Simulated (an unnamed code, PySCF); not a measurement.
C3H5ClN2Si: results and run times by method

C3H5ClN2Si (SMILES [SiH3]n1cncc1Cl) has 12 atoms, and is taken here as neutral and with spin multiplicity 1.

Neighbour distances include: C–Cl 1.71 Å, Si–N 1.79 Å, C–N 1.30 to 1.38 Å, C–C 1.37 Å. NMR calculations, computed with PySCF 2.14.0 (with in-house routines). Settings: pcSseg-1 (158 functions); density fitting. Each run used 1 thread of an Arm Neoverse V1.

Method  Mean C shielding (ppm)  Mean H shielding (ppm)  HOMO–LUMO gap (eV)  Wall time
B97-D   50.2                    25.72                   4.79                24 s
BP86    47.3                    25.46                   4.77                23 s
B97-2   51.2                    25.62                   6.47                16 s
PBE0    49.1                    25.44                   6.74                17 s
WP04    35.2                    26.21                   5.75                16 s

With matching settings and hardware, PBE0 took about 0.69 times as long as B97-D. A ratio under one can come from fewer iterations or a quieter host.

Another geometry was used too. Neighbour distances include: C–Cl 1.72 Å, Si–N 1.79 Å, C–N 1.31 to 1.39 Å, C–C 1.38 Å. Single points, computed with the unnamed code. Each one ran with 2 threads of an AMD EPYC (Zen 3).

Method   Basis                       Energy (hartree)  Correlation energy (hartree)  Notes
MP2      def2-TZVPP (309 functions)  −975.13919        −1.18720                      15 frozen orbitals
CCSD(T)  def2-SVP (131 functions)    −974.47034        −1.03411                      15 frozen orbitals

Another geometry was used too. Neighbour distances include: C–Cl 1.70 Å, Si–N 1.76 Å, C–N 1.30 to 1.37 Å, C–C 1.36 Å. Single point, computed with the unnamed code. Settings: def2-SVP (131 functions); no search from other starts. r²SCAN-D4 result: energy −975.94119 hartree.

The CCSD(T)/def2-SVP run was launched with:
    dft run input.yaml --threads 2 --pin off --max-ram 5220MiB --events-out events.jsonl --progress --plain --runs-dir runs

Times are wall-clock times, each measured once on a host shared with other jobs, which makes it rough. The unnamed code was a development build of December 2026. The results hold for the settings shown, and need not be converged.
